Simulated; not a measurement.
# The cost of calculations on C2H6Be

C2H6Be has 9 atoms, and is taken here as neutral and with spin multiplicity 1. A run at the r²SCAN-D4/def2-SVP level (67 basis functions) finished in 0.96 s, on 2 threads of an Intel Xeon at 2.7 GHz.

Neighbour distances: C–C 1.52 Å, Be–C 1.54 Å, C–H 1.09 Å. No bond of normal length joins C2H4Be, H and H, which come within 0.78 Å. Single points, run with an electronic-structure code. Hardware for each run: 2 threads of an Intel Xeon at 2.7 GHz.

| Method | Basis | Energy (hartree) | Wall time | Notes |
| --- | --- | --- | --- | --- |
| r²SCAN-D4 | def2-SVP (67 functions) | −94.23438 | 0.96 s | no search from other starts |
| HF | STO-3G (21 functions) | −92.48956 | 0.25 s |  |

No cost ratio is given, since the runs differ in settings.

The r²SCAN-D4/def2-SVP run was launched with `dft run input.yaml --threads 2 --pin off --max-ram 4350MiB --events-out events.jsonl --progress --plain --runs-dir runs`.

Each time is the wall time of a single run on a host shared with other jobs, which makes it rough. The times of the program are those of a development build of December 2026. Unless noted, its times include a search for a lower state from other starts. Results belong to these settings; their convergence is not shown here.
